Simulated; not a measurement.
# C4H4BFO: results and run times by method

C4H4BFO (SMILES Bc1ccc(F)o1) has 11 atoms, and is taken here as neutral and with spin multiplicity 3, which need not be its ground state. A run at the PBE0/def2-SVPD level (178 basis functions) finished in 18 s, on 2 threads of an Intel Xeon at 2.5 GHz (Skylake/Cascade Lake). Every run below took under a minute.

Neighbour distances include: C–F 1.31 Å, C–O 1.32 to 1.41 Å, C–C 1.39 to 1.42 Å, B–C 1.51 Å. Single point, computed with an electronic-structure code. Settings: def2-SVPD (178 functions); unrestricted. PBE0 took 18 s on 2 threads of an Intel Xeon at 2.5 GHz (Skylake/Cascade Lake). Result: energy −353.96098 hartree.

Another geometry was used too. Neighbour distances include: C–F 1.33 Å, C–O 1.32 to 1.38 Å, C–C 1.37 to 1.41 Å, B–C 1.52 Å. Single point, computed with an electronic-structure code. Settings: def2-SVP (118 functions); unrestricted; no search from other starts. r²SCAN-D4 took 14 s on 2 threads of an Intel Xeon at 2.5 GHz (Skylake/Cascade Lake). Result: energy −354.14365 hartree.

The PBE0/def2-SVPD run was launched with `dft run input.yaml --threads 2 --pin off --max-ram 5220MiB --events-out events.jsonl --progress --plain --runs-dir runs`.

Times are wall-clock times, each measured once on a host shared with other jobs, which makes it rough. The program was a development build of December 2026, and later builds may differ in speed. Unless noted, its times include a search for a lower state from other starts. The results hold for the settings shown, and need not be converged.
